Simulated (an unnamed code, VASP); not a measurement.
# Mo23AlS47: results and run times by method

The system is a supercell of composition Mo23AlS47 with a charge of +1 per cell. A run at the HSE06 level (71 atoms, 1×1×1 shifted k mesh) finished in 35 s in the unnamed code, on one NVIDIA H100 GPU and 4 threads of an AMD EPYC 7R13 (Zen 3).

Cell: 71 atoms, edges of 10.816, 10.816 and 12.083 Å, angles of 90°, 90° and 120°, 17.24 Å³ per atom. Single points with forces, computed with the unnamed code. Settings: a 1×1×1 shifted k mesh; no spin polarisation. Hardware for each run: one NVIDIA H100 GPU and 4 threads of an AMD EPYC 7R13 (Zen 3).
- r²SCAN (plane waves to 500 eV with PAW (an earlier set)): 14 s; gap 0.54 eV, largest force 0.231 eV/Å
- HSE06 (plane waves to 420 eV with PAW (an earlier set)): 35 s; largest force 0.576 eV/Å

No ratio is drawn from the two times, since the runs differ in settings. At one k point in this cell, the results of HSE06 may be off.

Cell: 71 atoms, edges of 10.816, 10.816 and 12.083 Å, angles of 90°, 90° and 120°, 17.24 Å³ per atom. Its atoms' positions may differ from those above. Single point with forces and stress, run with VASP 6.6.1. Settings: plane waves to 400 eV with PAW (Al, Mo_sv, S); a 1×1×1 shifted k mesh; no spin polarisation; symmetry off; PBE with 1 MPI rank on an Intel Xeon (Emerald Rapids). Result: largest force 0.018 eV/Å.

Times are wall-clock times, each measured once on a shared host, where other jobs can slow it. Other jobs may have used the GPU too. The unnamed code was a development build of December 2026, and later builds may differ in speed. Gaps lie between the cell's highest filled and lowest empty level on the k mesh. Results belong to these settings; their convergence is not shown here.
